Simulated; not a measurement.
How long does r²SCAN take for AlSi2H6OF?

AlSi2H6OF (SMILES F[SiH+][AlH2-][O][SiH3]) has 11 atoms, and is taken here as neutral and with spin multiplicity 1. A run at the r²SCAN-D4/def2-SVP level (112 basis functions) finished in 1.1 s, on 2 threads of an Intel Xeon 6975P-C (Granite Rapids). Every run below took under ten seconds.

Neighbour distances include: Al–Si 2.44 Å, Si–F 1.62 Å, Si–O 1.64 Å, Al–O 1.75 Å. Single points, computed with an electronic-structure code. Each one ran with 2 threads of an Intel Xeon 6975P-C (Granite Rapids).

Method     Basis                     Energy (hartree)  HOMO–LUMO gap (eV)  Wall time  Notes
r²SCAN-D4  def2-SVP (112 functions)  −999.61406        4.11                1.1 s      no search from other starts
HF         STO-3G (43 functions)     −985.62953        –                   0.14 s

No ratio is drawn from the two times, since the runs differ in settings.

The r²SCAN-D4/def2-SVP run was launched with:
    dft run input.yaml --threads 2 --pin off --max-ram 4350MiB --events-out events.jsonl --progress --plain --runs-dir runs

Times are wall-clock times, each measured once on a host shared with other jobs, which makes it rough. The program was a development build of December 2026, and later builds may differ in speed. Unless noted, its times include a search for a lower state from other starts. The results hold for the settings shown, and need not be converged.
